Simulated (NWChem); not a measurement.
# CH4NOSi: results and run times by method

CH4NOSi (SMILES O=CN[SiH2]) has 8 atoms, and is taken here as neutral and with spin multiplicity 2. A run at the B3LYP/6-31G* level (72 basis functions) finished in 33 s in NWChem, on 1 thread of an AMD EPYC 9R45 (Zen 5). Every run below took under a minute.

Neighbour distances include: Si–N 1.76 Å, C–O 1.21 Å, C–N 1.34 Å, Si–H 1.45 to 1.46 Å. Single points with forces, computed with NWChem 7.3.0. Settings: unrestricted. Each one ran with 1 thread of an AMD EPYC 9R45 (Zen 5).

| Method | Basis | Energy (hartree) | Dipole (D) | Wall time | Notes |
| --- | --- | --- | --- | --- | --- |
| HF | 3-21G (48 functions) | −455.94711 | 3.57 | 3.3 s |  |
| B3LYP | 6-31G* (72 functions) | −459.94869 | 3.36 | 33 s | Cartesian functions |

No cost ratio is given, since the runs differ in settings.

The B3LYP/6-31G* run was launched with `nwchem ch4nosi.nw > ch4nosi.out`.

Times are wall-clock times, each measured once on a host shared with other jobs, which makes it rough. The results hold for the settings shown, and need not be converged.
